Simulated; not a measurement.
Timings for WNH2SOCl: PBE0, CCSD(T) and more

WNH2SOCl (SMILES [NH2][W](=[O])(=[S])[Cl]) has 7 atoms, and is taken here as neutral and with spin multiplicity 3, which need not be its ground state. A run at the CCSD(T)/def2-SVP level (106 basis functions) finished in 78 s, on 2 threads of an Arm Neoverse V2. Every run below took under five minutes.

Neighbour distances include: W–Cl 2.32 Å, W–S 2.34 Å, W–O 1.69 Å, W–N 1.93 Å. Single points, run with an electronic-structure code. Settings: unrestricted; core potential. Each run used 2 threads of an Arm Neoverse V2.

Method   Basis                       Energy (hartree)  Correlation energy (hartree)  Wall time  Notes
MP2      def2-TZVPP (230 functions)  −1055.36878       −1.26123                      25 s       12 frozen orbitals
CCSD(T)  def2-SVP (106 functions)    −1054.59460       −0.97945                      78 s       12 frozen orbitals

No ratio is drawn from the two times, since the runs differ in settings.

Another geometry was used too. Neighbour distances include: W–Cl 2.29 Å, W–S 2.14 Å, W–O 1.70 Å, W–N 1.92 Å. Single point, computed with an electronic-structure code. Settings: def2-TZVPD (230 functions); unrestricted; core potential. PBE0 took 54 s on 2 threads of an Arm Neoverse V2. Result: energy −1056.40729 hartree.

The CCSD(T)/def2-SVP run was launched with:
    dft run input.yaml --threads 2 --pin off --max-ram 5220MiB --events-out events.jsonl --progress --plain --runs-dir runs

Times are wall-clock times, each measured once on a host shared with other jobs, which makes it rough. The program was a development build of December 2026, and later builds may differ in speed. Unless noted, its times include a search for a lower state from other starts. Results belong to these settings; their convergence is not shown here.
